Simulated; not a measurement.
# Timings for TiGe48H16Cl4: PBE, HSE06 and more

The system is a slab of composition TiGe48H16Cl4. A run at the HSE06-D3(BJ) level (69 atoms, 1×1×1 k mesh) needed 19 s, on one NVIDIA H100 GPU and 4 threads of an AMD EPYC 7R13 (Zen 3). Every run below took under a minute.

Cell: 69 atoms, edges of 11.316, 11.316 and 23.742 Å, angles of 90°. Single points, run with an electronic-structure code. Settings: a 1×1×1 k mesh; no spin polarisation. Each one ran with one NVIDIA H100 GPU and 4 threads of an AMD EPYC 7R13 (Zen 3).

| Method | Basis | Gap (eV) | Largest force (eV/Å) | Wall time | Notes |
| --- | --- | --- | --- | --- | --- |
| PBE | PAW, 420 eV | 0.60 | 0.262 | 2.8 s | also forces |
| PBEsol | PAW, 420 eV | 0.58 | 0.290 | 2.4 s | also forces |
| r²SCAN | PAW, 500 eV | 0.76 | 0.355 | 8.3 s | also forces |
| HSE06-D3(BJ) | PAW, 420 eV | 1.11 | – | 19 s |  |

No ratio to PBE is drawn for r²SCAN or HSE06-D3(BJ), since the runs differ in settings. The gap is 0.51 eV wider with HSE06-D3(BJ) than with PBE.

Times are wall-clock times, each measured once on a host shared with other jobs, which makes it rough. Other jobs may have used the GPU too. The times of the program are those of a development build of December 2026. Gaps lie between the cell's highest filled and lowest empty level on the k mesh. Results belong to these settings; their convergence is not shown here.
